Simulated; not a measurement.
What PBE and RPA@PBE cost for C3CoNO3S

C3CoNO3S has 9 atoms, and is taken here as neutral and with spin multiplicity 1. A run at the RPA@PBE/def2-TZVP level (299 basis functions) finished in 12 s, on 4 threads of an Arm Neoverse V2, building on an earlier run. Every run below took under five minutes.

Neighbour distances include: Co–N 1.63 Å, Co–C 1.76 to 1.80 Å, C–S 1.54 Å, N–O 1.14 Å. Single points, run with an electronic-structure code. Settings: no search from other starts. Each one ran with 4 threads of an Arm Neoverse V2.

Method     Basis                      Energy (hartree)  Correlation energy (hartree)  HOMO–LUMO gap (eV)  Wall time  Notes
PBE-D4     def2-TZVP (299 functions)  −2175.15209       –                             2.93                3.7 s      started from an earlier run
r²SCAN-D4  def2-TZVP (299 functions)  −2175.69881       –                             3.18                8.0 s      started from an earlier run
HF         6-31G (103 functions)      −2170.76973       –                             9.34                1.4 s
B3LYP-D4   6-31G (103 functions)      −2175.36338       –                             4.42                2.3 s
PBE0-D4    def2-TZVP (299 functions)  −2175.05785       –                             4.92                8.0 s      started from an earlier run
PBE-QIDH   def2-TZVP (299 functions)  −2174.82702       –                             –                   20 s       17 frozen orbitals; started from an earlier run
MP2        def2-TZVP (299 functions)  −2173.83465       −2.42834                      –                   61 s       17 frozen orbitals; started from an earlier run
RPA@PBE    def2-TZVP (299 functions)  −2174.58134       −3.37495                      –                   12 s       17 frozen orbitals; started from an earlier run

With matching settings and hardware, B3LYP-D4/6-31G took about 1.7 times as long as HF/6-31G. No ratio to HF/6-31G is drawn for the other higher levels, since the runs differ in settings.

The RPA@PBE/def2-TZVP run was launched with:
    dft run in.yaml --threads 4 --pin off --events-out ev --progress --plain --max-ram 4787MiB

Each time is the wall time of a single run on a host shared with other jobs, which makes it rough. The program was a development build of December 2026, and later builds may differ in speed. The results hold for the settings shown, and need not be converged.
